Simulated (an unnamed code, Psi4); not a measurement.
# How long does B2PLYP take for ZnH2?

ZnH2 has 3 atoms, and is taken here with a charge of −1 and with spin multiplicity 2. A run at the B2PLYP/def2-TZVPPD level (101 basis functions) took 14 s in Psi4, on 1 thread of an Intel Xeon 6975P-C (Granite Rapids).

Neighbour distances: Zn–H 1.50 Å. Single points, computed with the unnamed code. Settings: STO-3G (20 functions); unrestricted. Each run used 1 thread of an Arm Neoverse V1.

| Method | Energy (hartree) | Correlation energy (hartree) | Notes |
| --- | --- | --- | --- |
| PBE | −1759.29872 | – |  |
| SVWN5 | −1756.49961 | – |  |
| r²SCAN | −1759.71035 | – |  |
| HF | −1758.34473 | – |  |
| B3LYP | −1759.63828 | – |  |
| CAM-B3LYP | −1759.67872 | – |  |
| PBE0 | −1759.42656 | – |  |
| MP2 | −1758.36682 | −0.02209 | 5 frozen orbitals |
| CCSD(T) | −1758.39351 | −0.04878 | 5 frozen orbitals |
| full CI | −1758.39351 | – | 5 frozen orbitals |

No ratio to PBE is drawn for the higher levels, because of different settings or searches for a lower state. ⟨S²⟩ of the unrestricted determinant reaches 2.47, against 0.75 for a pure spin state. MP2 gives 45 % of the correlation energy of CCSD(T).

The geometry is the same as above. Single points, run with Psi4 1.11. Settings: def2-TZVPPD (101 functions); unrestricted. Each run used 1 thread of an Intel Xeon 6975P-C (Granite Rapids).

| Method | Energy (hartree) | Wall time | Notes |
| --- | --- | --- | --- |
| ωB97M-V | −1780.43258 | 77 s |  |
| B2PLYP | −1780.35965 | 14 s | 5 frozen orbitals; density fitting for correlation |

The highest filled level lies above zero in at least one run, where the extra charge is then held only by the finite basis.

The B2PLYP/def2-TZVPPD run was launched with `python h2zn.py`.

Each time is the wall time of a single run on a host shared with other jobs, which makes it rough. Results belong to these settings; their convergence is not shown here.
